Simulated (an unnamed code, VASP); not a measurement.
Timings for ZnCSb2: PBE, HSE06 and more

The system is a crystal of composition ZnCSb2.

Cell: 4 atoms, space group P3m1, edges of 3.893, 3.893 and 6.696 Å, angles of 90°, 90° and 120°, 21.97 Å³ per atom. Single points with forces and stress, run with the unnamed code. Settings: no spin polarisation.

Method  Basis        k mesh   Gap (eV)  Pressure (GPa)  Largest force (eV/Å)  Hardware                    Notes
PBE     PAW, 420 eV  6×6×4    none      1.7             0.161                 4 threads, Arm Neoverse N1  also fields on a grid
r²SCAN  PAW, 500 eV  12×12×4  none      0.0             0.002                 2 threads, Arm Neoverse N1  also bands on a path
HSE06   PAW, 420 eV  6×6×4    none      −0.6            0.130                 2 threads, Arm Neoverse N1  also fields on a grid

No ratio to PBE is drawn for r²SCAN or HSE06, since the runs differ in hardware or settings.

The cell is the same as above. Single points with forces and stress, run with VASP 6.6.1. Settings: no spin polarisation.

Method  Basis                    k mesh   Gap (eV)  Pressure (GPa)  Largest force (eV/Å)  Wall time  Hardware                                                Notes
PBE     PAW (C, Sb, Zn), 600 eV  6×6×2    none      1.6             0.186                 26 s       1 MPI rank, Intel Xeon                                  also fields on a grid
r²SCAN  PAW (C, Sb, Zn), 520 eV  12×12×4  none      0.2             0.056                 5.7 min    1 MPI rank, AMD EPYC (Zen 5)
HSE06   PAW (C, Sb, Zn), 520 eV  6×6×2    none      −1.3            0.252                 45 min     1 MPI rank, Intel Xeon Platinum 8559C (Emerald Rapids)

No ratio to PBE is drawn for r²SCAN or HSE06, since the runs differ in hardware and settings. The times of r²SCAN and HSE06 include a first step with PBE, which took 62 s and 20 s.

Starting cell: 4 atoms, space group P3m1, edges of 3.914, 3.914 and 6.807 Å, angles of 90°, 90° and 120°, 22.58 Å³ per atom. Relaxation of cell and atoms, computed with VASP 6.6.1. Settings: plane waves to 600 eV with PAW (C, Sb, Zn); a 12×12×4 k mesh; no spin polarisation. r²SCAN took 30 min with 1 MPI rank on an Intel Xeon. Result: relaxed volume 22.00 Å³/atom, no gap.

The time of r²SCAN includes a first step with PBE, which took 51 s.

The HSE06 (unnamed code) run was launched with:
    dft run input.yaml --threads 2 --pin off --max-ram 2211MiB --backend cpu --events-out ev --progress --plain --runs-dir out

Times are wall-clock times, each measured once on a host shared with other jobs, which makes it rough. The 6×6×2 mesh is coarse, and a denser one would cost more. The results hold for the settings shown, and need not be converged.
